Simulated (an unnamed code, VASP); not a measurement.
# The cost of calculations on Al2Si18C18N2

The system is an interface cell of composition Al2Si18C18N2. A run at the HSE06 level (40 atoms, 3×4×1 k mesh) finished in 18 s in the unnamed code, on one NVIDIA GB300 GPU and 8 threads of an Arm Neoverse V2.

Cell: 40 atoms, edges of 5.048, 3.076 and 26.670 Å, angles of 90°. Single points with forces, populations and analysis of states, computed with the unnamed code. Settings: a 3×4×1 k mesh; no spin polarisation. Hardware for each run: one NVIDIA GB300 GPU and 8 threads of an Arm Neoverse V2.
- r²SCAN (plane waves to 500 eV with PAW): 3.4 s; gap 2.96 eV, largest force 0.049 eV/Å
- HSE06 (plane waves to 420 eV with PAW): 18 s; gap 3.50 eV, largest force 0.061 eV/Å

No cost ratio is given, since the runs differ in settings.

The cell is the same as above. Single points with forces and stress, run with VASP 6.6.1. Settings: no spin polarisation.
- PBEsol (plane waves to 520 eV with PAW (Al, C, N, Si); 4×6×1 mesh): gap 2.18 eV, largest force 0.020 eV/Å
- r²SCAN (plane waves to 580 eV with PAW (Al, C, N, Si); 3×4×1 mesh; also fields on a grid): gap 2.97 eV, largest force 0.051 eV/Å

Each step of the r²SCAN (VASP) run was launched with `mpirun -np 1 vasp_std > vasp.out`.

Each time is the wall time of a single run on a host shared with other jobs, which makes it rough. Other jobs may have used the GPU too. The unnamed code was a development build of December 2026, and later builds may differ in speed. Gaps lie between the cell's highest filled and lowest empty level on the k mesh. The results hold for the settings shown, and need not be converged.
